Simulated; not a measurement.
# In3B2H3 at 2 levels of theory: results, times and hardware

The system is a crystal of composition In3B2H3. A run at the r²SCAN level (8 atoms, 6×6×6 k mesh) took 24 s, on 1 thread of an Intel Xeon at 2.7 GHz. Every run below took under five minutes.

Cell: 8 atoms, space group P-6m2, edges of 6.241, 6.241 and 5.209 Å, angles of 90°, 90° and 120°, 21.96 Å³ per atom. Single points with forces and stress, run with an electronic-structure code. Settings: a 6×6×6 k mesh; no spin polarisation. Hardware for each run: 1 thread of an Intel Xeon at 2.7 GHz.
- PBE (plane waves to 420 eV with PAW; also bands on a path, DOS, Bader charges, populations and fields on a grid): 3.7 min; no gap, pressure 0.0 GPa, largest force 0.004 eV/Å
- r²SCAN (plane waves to 500 eV with PAW): 24 s; no gap, pressure −1.1 GPa, largest force 0.101 eV/Å

No cost ratio is given, since the runs differ in settings.

The r²SCAN run was launched with `dft run input.yaml --threads 1 --pin off --max-ram 2560MiB --backend cpu --events-out ev --progress --plain --runs-dir out`.

Times are wall-clock times, each measured once on a shared host, where other jobs can slow it. The times of the program are those of a development build of December 2026. The results hold for the settings shown, and need not be converged.
